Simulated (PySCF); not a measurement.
# Timings for C9H8O5: PBE, B3LYP and more

C9H8O5 (SMILES O=C(O)C=Cc1cc(O)c(O)c(O)c1) has 22 atoms, and is taken here as neutral and with spin multiplicity 1. An NMR calculation at the B3LYP/pcSseg-1 level (278 basis functions) took 53 s in PySCF, on 1 thread of an AMD EPYC 9R14 (Zen 4). Every run below took under five minutes.

Neighbour distances: C–O 1.21 to 1.37 Å, C–C 1.34 to 1.46 Å, O–H 0.96 to 0.97 Å, C–H 1.08 Å. NMR calculations, computed with PySCF 2.14.0 (with in-house routines). Settings: pcSseg-1 (278 functions); density fitting. Each one ran with 1 thread of an AMD EPYC 9R14 (Zen 4).

| Method | Mean C shielding (ppm) | Mean H shielding (ppm) | HOMO–LUMO gap (eV) | Wall time | Notes |
| --- | --- | --- | --- | --- | --- |
| PBE | 47.0 | 25.66 | 2.77 | 78 s |  |
| B3LYP | 42.7 | 25.78 | 4.14 | 53 s |  |
| PBE0 | 48.7 | 25.57 | 4.50 | 66 s | also fields on a grid |

On like hardware and at like settings, B3LYP took about 0.67 times as long as PBE. A ratio under one can come from fewer iterations or a quieter host. No ratio to PBE is drawn for PBE0, since the runs differ in settings.

Times are wall-clock times, each measured once on a host shared with other jobs, which makes it rough. Results belong to these settings; their convergence is not shown here.
